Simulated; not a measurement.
# Timings for C4H12MoO4: PBE, PBE0 and more

C4H12MoO4 has 21 atoms, and is taken here with a charge of +1 and with spin multiplicity 2. A run at the PBE0-D4/def2-TZVP level (360 basis functions) took 2.0 min, on 4 threads of an Arm Neoverse V1. Every run below took under five minutes.

Neighbour distances: Mo–O 1.88 to 1.93 Å, C–O 1.40 to 1.41 Å, C–H 1.10 to 1.11 Å. Single points, run with an electronic-structure code. Settings: def2-TZVP (360 functions); unrestricted; no search from other starts; core potential. Each run used 4 threads of an Arm Neoverse V1.
- PBE-D4 (started from an earlier run): 15 s; energy −528.29126 hartree
- r²SCAN-D4 (started from an earlier run): 30 s; energy −528.56899 hartree
- PBE0-D4: 2.0 min; energy −528.23072 hartree

No ratio to PBE-D4 is drawn for r²SCAN-D4 or PBE0-D4, because of different settings or a start from an earlier run.

The PBE0-D4 run was launched with `dft run in.yaml --threads 4 --pin off --events-out ev --progress --plain --max-ram 6963MiB`.

Times are wall-clock times, each measured once on a shared host, where other jobs can slow it. The times of the program are those of a development build of December 2026. Results belong to these settings; their convergence is not shown here.
